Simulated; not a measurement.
# CH6N2SSi2 at 2 levels of theory: results, times and hardware

CH6N2SSi2 has 12 atoms, and is taken here as neutral and with spin multiplicity 1. A geometry optimisation at the B3LYP-D4/STO-3G level (48 basis functions) needed 82 s, on 1 thread of an Arm Neoverse V1. Every run below took under five minutes.

Neighbour distances at the start include: Si–Si 2.45 Å, C–S 1.73 Å, Si–N 1.69 to 1.77 Å, C–N 1.40 Å. Geometry optimisations, run with an electronic-structure code.

| Method | Basis | Energy (hartree) | Dipole (D) | Wall time | Hardware | Notes |
| --- | --- | --- | --- | --- | --- | --- |
| PBE | cc-pVDZ (126 functions) | −1127.80475 | 4.28 | 43 s | 2 threads, Arm Neoverse V1 |  |
| B3LYP-D4 | STO-3G (48 functions) | −1115.41568 | 3.65 | 82 s | 1 thread, Arm Neoverse V1 | unrestricted |

No cost ratio is given, since the runs differ in hardware and settings.

The B3LYP-D4/STO-3G run was launched with `dft run input.yaml --threads 1 --pin off --max-ram 2048MiB --backend cpu --events-out ev --progress --plain --runs-dir out`.

Each time is the wall time of a single run on a shared host, where other jobs can slow it. The times of the program are those of a development build of December 2026. Unless noted, its times include a search for a lower state from other starts. Results belong to these settings; their convergence is not shown here.
